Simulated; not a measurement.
# The cost of calculations on C8H23N3Si

C8H23N3Si has 35 atoms, and is taken here as neutral and with spin multiplicity 3, which need not be its ground state. A run at the PBE0-D4/def2-TZVP level (516 basis functions) needed 7.5 s, on one NVIDIA H100 GPU and 2 threads of an AMD EPYC 7R13 (Zen 3). Every run below took under a minute.

Neighbour distances include: Si–N 1.75 to 1.76 Å, Si–C 1.90 Å, C–N 1.45 Å, C–C 1.54 Å. Single points, run with an electronic-structure code. Settings: unrestricted; no search from other starts; density fitting. Each run used one NVIDIA H100 GPU and 2 threads of an AMD EPYC 7R13 (Zen 3).
- PBE-D4 (def2-TZVP, 516 functions; started from an earlier run): 7.5 s; energy −771.74225 hartree
- r²SCAN-D4 (def2-TZVP, 516 functions; started from an earlier run): 10 s; energy −772.18759 hartree
- PBE0-D4 (def2-TZVP, 516 functions): 7.5 s; energy −771.80780 hartree
- ωB97M-V (aug-cc-pVDZ, 487 functions; also forces): 16 s; energy −772.06864 hartree, dipole 6.81 D

No ratio to PBE-D4/def2-TZVP is drawn for r²SCAN-D4/def2-TZVP, PBE0-D4/def2-TZVP or ωB97M-V/aug-cc-pVDZ, because of different settings or a start from an earlier run.

The PBE0-D4/def2-TZVP run was launched with `dft run in.yaml --threads 2 --pin off --events-out ev --progress --plain --max-ram 22528MiB --backend cuda --devices 0, --max-vram 18GiB`.

Times are wall-clock times, each measured once on a shared host, where other jobs can slow it. Other jobs may have used the GPU too. The program was a development build of December 2026, and later builds may differ in speed. Results belong to these settings; their convergence is not shown here.
